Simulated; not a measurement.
How long does PBE0 take for In9?

In9 has 9 atoms, and is taken here with a charge of +1 and with spin multiplicity 3, which need not be its ground state. A run at the PBE0-D4/def2-SVP level (234 basis functions) needed 84 s, on 4 threads of an Arm Neoverse V1. Every run below took under five minutes.

Neighbour distances: In–In 2.85 to 3.50 Å. Single points, run with an electronic-structure code. Settings: def2-SVP (234 functions); unrestricted; no search from other starts; core potential. Hardware for each run: 4 threads of an Arm Neoverse V1.

Method     Energy (hartree)  Wall time  Notes
PBE-D4     −1711.36821       53 s       started from an earlier run
r²SCAN-D4  −1711.92273       75 s       started from an earlier run
PBE0-D4    −1711.31336       84 s

No ratio to PBE-D4 is drawn for r²SCAN-D4 or PBE0-D4, because of different settings or a start from an earlier run.

The PBE0-D4 run was launched with:
    dft run in.yaml --threads 4 --pin off --events-out ev --progress --plain --max-ram 6963MiB

Times are wall-clock times, each measured once on a host shared with other jobs, which makes it rough. The times of the program are those of a development build of December 2026. The results hold for the settings shown, and need not be converged.
